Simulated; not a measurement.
How long does CCSD(T) take for CdCl2?

CdCl2 has 3 atoms, and is taken here with a charge of +1 and with spin multiplicity 2. A run at the CCSD(T)/def2-TZVPP level (140 basis functions) finished in 25 s, on 4 threads of an Arm Neoverse V2, building on an earlier run. Every run below took under a minute.

Neighbour distances: Cd–Cl 2.29 Å. Single points, computed with an electronic-structure code. Settings: unrestricted; no search from other starts; core potential; started from an earlier run. Each run used 4 threads of an Arm Neoverse V2.

Method      Basis                       Energy (hartree)  Correlation energy (hartree)  Wall time  Notes
PBE-D4      def2-TZVP (114 functions)   −1087.53077       –                             4.1 s
revPBE-D4   def2-TZVP (114 functions)   −1087.79033       –                             2.6 s
r²SCAN-D4   def2-TZVP (114 functions)   −1087.89203       –                             13 s
HF          def2-TZVP (114 functions)   −1085.61750       –                             1.6 s
B3LYP-D4    def2-TZVP (114 functions)   −1087.97770       –                             7.0 s
HSE06-D4    def2-TZVP (114 functions)   −1087.56447       –                             3.6 s
r²SCAN0-D4  def2-TZVP (114 functions)   −1087.83580       –                             16 s
MP2         def2-TZVP (114 functions)   −1086.43831       −0.82081                      1.3 s      10 frozen orbitals
RPA@PBE     def2-TZVP (114 functions)   −1086.81960       −1.28279                      2.9 s      10 frozen orbitals
CCSD(T)     def2-TZVPP (140 functions)  −1086.69288       −1.07304                      25 s       10 frozen orbitals

No ratio to PBE-D4/def2-TZVP is drawn for the higher levels, because of different settings or a start from an earlier run.

The CCSD(T)/def2-TZVPP run was launched with:
    dft run in.yaml --threads 4 --pin off --events-out ev --progress --plain --max-ram 3916MiB

Times are wall-clock times, each measured once on a host shared with other jobs, which makes it rough. The program was a development build of December 2026, and later builds may differ in speed. The results hold for the settings shown, and need not be converged.
